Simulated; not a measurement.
How long does PBE0 take for CH3BrCd?

CH3BrCd has 6 atoms, and is taken here with a charge of −1 and with spin multiplicity 2. A run at the PBE0-D4/def2-TZVPD level (161 basis functions) needed 6.5 s, on 4 threads of an Intel Xeon Platinum 8488C (Sapphire Rapids), building on an earlier run. Every run below took under a minute.

Neighbour distances: Cd–Br 2.43 Å, Cd–C 2.10 Å, C–H 1.09 Å. Single points, run with an electronic-structure code. Settings: def2-TZVPD (161 functions); unrestricted; no search from other starts; core potential; started from an earlier run. Hardware for each run: 4 threads of an Intel Xeon Platinum 8488C (Sapphire Rapids).

Method     Energy (hartree)  Wall time
PBE-D4     −2781.45061       3.4 s
r²SCAN-D4  −2781.90318       13 s
PBE0-D4    −2781.53291       6.5 s

No ratio to PBE-D4 is drawn for r²SCAN-D4 or PBE0-D4, because of a start from an earlier run. The highest filled level lies above zero in at least one run, where the extra charge is then held only by the finite basis.

The PBE0-D4 run was launched with:
    dft run in.yaml --threads 4 --pin off --events-out ev --progress --plain --max-ram 3916MiB

Each time is the wall time of a single run on a shared host, where other jobs can slow it. The times of the program are those of a development build of December 2026. The results hold for the settings shown, and need not be converged.
